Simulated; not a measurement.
# The cost of calculations on Cd49Se48

The system is a supercell of composition Cd49Se48. A run at the HSE06 level (97 atoms, 1×1×1 shifted k mesh) needed 3.1 min, on one NVIDIA GB200 GPU and 8 threads of an Arm Neoverse V2.

Cell: 97 atoms, edges of 12.907, 14.903 and 14.042 Å, angles of 90°, 27.84 Å³ per atom. Single points with forces, populations and analysis of states, run with an electronic-structure code. Settings: a 1×1×1 shifted k mesh; no spin polarisation; symmetry off.

| Method | Basis | Gap (eV) | Largest force (eV/Å) | Wall time | Hardware |
| --- | --- | --- | --- | --- | --- |
| LDA | PAW, 420 eV | 0.53 | 0.079 | 18 s | 1 × NVIDIA H100 + 4 threads, AMD EPYC 7R13 (Zen 3) |
| PBE | PAW, 420 eV | 0.59 | 0.092 | 16 s | 1 × NVIDIA H100 + 4 threads, AMD EPYC 7R13 (Zen 3) |
| r²SCAN | PAW, 500 eV | 0.71 | 0.138 | 26 s | 1 × NVIDIA H100 + 4 threads, AMD EPYC 7R13 (Zen 3) |
| HSE06 | PAW, 420 eV | 0.95 | 0.147 | 3.1 min | 1 × NVIDIA GB200 + 8 threads, Arm Neoverse V2 |
| PBE0 | PAW, 420 eV | 1.55 | 0.178 | 7.5 min | 1 × NVIDIA H100 + 4 threads, AMD EPYC 7R13 (Zen 3) |

No ratio to PBE is drawn for r²SCAN, HSE06 or PBE0, because of different hardware or settings or a GPU on a shared host. From PBE to HSE06 the gap goes from 0.59 to 0.95 eV.

The HSE06 run was launched with `dft run in.yaml --threads 8 --pin off --max-ram 118750MiB --runs-dir r --events-out ev --progress --plain --backend cuda --devices 0, --max-vram 170GiB`.

Each time is the wall time of a single run on a host shared with other jobs, which makes it rough. Other jobs may have used the GPU too. The program was a development build of December 2026, and later builds may differ in speed. Gaps lie between the cell's highest filled and lowest empty level on the k mesh. Results belong to these settings; their convergence is not shown here.
